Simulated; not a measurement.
C5HAlClF7O2: results and run times by method

C5HAlClF7O2 (SMILES FC(F)(F)C1=CC(C(F)(F)F)=[O+][Al-]([F])([Cl])[O]1) has 17 atoms, and is taken here as neutral and with spin multiplicity 1. A run at the CCSD(T)/def2-TZVPP level (532 basis functions) took 85 s, on one NVIDIA H100 GPU and 11 threads of an AMD EPYC 7R13 (Zen 3).

Neighbour distances include: Al–Cl 2.08 Å, Al–F 1.64 Å, Al–O 1.82 Å, C–F 1.32 to 1.33 Å. Single points, computed with an electronic-structure code. Each run used one NVIDIA H100 GPU and 11 threads of an AMD EPYC 7R13 (Zen 3).

Method     Basis                       Energy (hartree)  Correlation energy (hartree)  HOMO–LUMO gap (eV)  Dipole (D)  Wall time  Notes
LDA        def2-TZVPP (532 functions)  −1734.16004       –                             2.99                –           8.0 s
BLYP-D4    def2-TZVPP (532 functions)  −1743.75879       –                             3.07                –           9.0 s
B97M-V     def2-TZVPP (532 functions)  −1743.39215       –                             3.60                –           8.0 s
r²SCAN-D4  def2-TZVPP (532 functions)  −1743.35474       –                             3.46                3.61        9.0 s      also forces
HSE06-D4   def2-TZVPP (532 functions)  −1742.50351       –                             4.37                –           4.1 s
LC-ωPBE    def2-TZVPP (532 functions)  −1743.03079       –                             9.88                –           4.0 s
PBE0-D4    def2-TZVPP (532 functions)  −1742.56142       –                             5.14                –           6.5 s
PBE-QIDH   def2-TZVPP (532 functions)  −1742.23882       –                             –                   –           5.5 s      24 frozen orbitals
MP2        def2-QZVPP (968 functions)  −1741.42496       −3.48387                      –                   –           11 s       24 frozen orbitals
RPA@PBE    def2-TZVPP (532 functions)  −1742.49469       −4.82507                      –                   –           9.0 s      24 frozen orbitals
CCSD(T)    def2-TZVPP (532 functions)  −1741.22072       −3.34496                      –                   –           85 s       24 frozen orbitals

No ratio to LDA/def2-TZVPP is drawn for the higher levels, because of different settings or a GPU on a shared host.

The CCSD(T)/def2-TZVPP run was launched with:
    dft run in.yaml --threads 11 --pin off --events-out ev --progress --plain --max-ram 174080MiB --backend cuda --devices 0, --max-vram 75GiB

Each time is the wall time of a single run on a host shared with other jobs, which makes it rough. The program was a development build of December 2026, and later builds may differ in speed. Unless noted, its times include a search for a lower state from other starts. Results belong to these settings; their convergence is not shown here.
